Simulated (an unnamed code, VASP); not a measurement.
# Al8: results and run times by method

The system is a slab of composition Al8. A relaxation of the atoms at the r²SCAN level (8 atoms, 12×12×1 k mesh) finished in 47 min in VASP, with 1 MPI rank on a virtual AMD Turin.

Starting cell: 8 atoms, edges of 2.822, 2.822 and 31.209 Å, angles of 90°, 90° and 120°. Relaxation of the atoms, computed with VASP 6.6.1. Settings: plane waves to 520 eV with PAW (Al); a 12×12×1 k mesh; no spin polarisation. r²SCAN took 47 min with 1 MPI rank on a virtual AMD Turin. Result: no gap.

The time of r²SCAN includes a first step with PBE, which took 3.2 min. A busy host probably lengthened the run of r²SCAN.

Another structure of this composition, at the start: 8 atoms, edges of 4.106, 4.106 and 28.127 Å, angles of 90°. Relaxation of the atoms, run with the unnamed code. Further output: fields on a grid. Settings: plane waves to 420 eV with PAW (an earlier set); an 8×8×1 k mesh; no spin polarisation; PBEsol. Result: no gap.

Each step of the r²SCAN run was launched with `mpirun -np 1 vasp_std > vasp.out`.

Each time is the wall time of a single run on a host shared with other jobs, which makes it rough. The unnamed code was a development build of December 2026. The results hold for the settings shown, and need not be converged.
